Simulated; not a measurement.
# What r²SCAN and B97 cost for C2H7GaO

C2H7GaO has 11 atoms, and is taken here as neutral and with spin multiplicity 3, which need not be its ground state. A run at the B97/aug-pcseg-2 level (358 basis functions) finished in 3.3 min, on 4 threads of an Intel Xeon Platinum 8488C (Sapphire Rapids). Every run below took under five minutes.

Neighbour distances include: Ga–O 2.21 Å, Ga–C 2.01 Å, C–O 1.46 Å, C–C 1.51 Å. Single points, computed with an electronic-structure code. Settings: unrestricted. Each run used 4 threads of an Intel Xeon Platinum 8488C (Sapphire Rapids).

| Method | Basis | Energy (hartree) | Dipole (D) | Wall time | Notes |
| --- | --- | --- | --- | --- | --- |
| r²SCAN | def2-mTZVP (119 functions) | −2080.23474 | 5.11 | 17 s | also forces |
| B97 | aug-pcseg-2 (358 functions) | −2080.23859 | 4.57 | 3.3 min | also forces |
| r²SCANh-D4 | 6-31G* (88 functions) | −2079.88096 | – | 3.6 s |  |

No ratio to r²SCAN/def2-mTZVP is drawn for B97/aug-pcseg-2 or r²SCANh-D4/6-31G*, since the runs differ in settings.

The B97/aug-pcseg-2 run was launched with `dft run in.yaml --threads 4 --pin off --events-out ev --progress --plain --max-ram 10444MiB`.

Times are wall-clock times, each measured once on a shared host, where other jobs can slow it. The program was a development build of December 2026, and later builds may differ in speed. Unless noted, its times include a search for a lower state from other starts. Results belong to these settings; their convergence is not shown here.
